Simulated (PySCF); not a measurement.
WNH3F6: results and run times by method

WNH3F6 has 11 atoms, and is taken here as neutral and with spin multiplicity 1. A run at the CCSD(T)/def2-SVP level (145 basis functions) took 16 min in PySCF, on 2 threads of an AMD EPYC 7R43 (Zen 3).

Neighbour distances: W–F 1.85 to 1.87 Å, W–N 2.28 Å, N–H 1.01 Å. Single points, computed with PySCF 2.14.0. Settings: density fitting; core potential. Each one ran with 2 threads of an AMD EPYC 7R43 (Zen 3).

Method     Basis                       Energy (hartree)  Correlation energy (hartree)  HOMO–LUMO gap (eV)  Dipole (D)  Wall time  Notes
PBE-D4     def2-TZVPP (315 functions)  −722.77510        –                             4.79                5.31        51 s
SVWN5      def2-TZVPP (315 functions)  −719.04357        –                             4.77                5.42        43 s
r²SCAN-D4  def2-TZVPP (315 functions)  −723.13023        –                             5.28                5.42        75 s
B3LYP-D4   def2-TZVPP (315 functions)  −723.37232        –                             6.89                5.46        36 s
PBE0-D4    def2-TZVPP (315 functions)  −722.69211        –                             7.41                5.49        35 s
ωB97M-V    def2-TZVPP (315 functions)  −723.07349        –                             12.00               5.45        3.9 min
PBE-QIDH   def2-TZVPP (315 functions)  −722.50463        –                             –                   –           38 s       7 frozen orbitals
MP2        def2-TZVPP (315 functions)  −722.02332        −2.24877                      –                   –           16 s       7 frozen orbitals
CCSD(T)    def2-SVP (145 functions)    −720.62328        −1.72276                      –                   –           16 min     7 frozen orbitals

On like hardware and at like settings, ωB97M-V/def2-TZVPP took about 4.6 times as long as PBE-D4/def2-TZVPP, PBE-QIDH/def2-TZVPP about 0.75 times and MP2/def2-TZVPP about 0.31 times. A ratio under one can come from fewer iterations or a quieter host. No ratio to PBE-D4/def2-TZVPP is drawn for CCSD(T)/def2-SVP, since the runs differ in settings.

The CCSD(T)/def2-SVP run was launched with:
    python input.py

Each time is the wall time of a single run on a shared host, where other jobs can slow it. The results hold for the settings shown, and need not be converged.
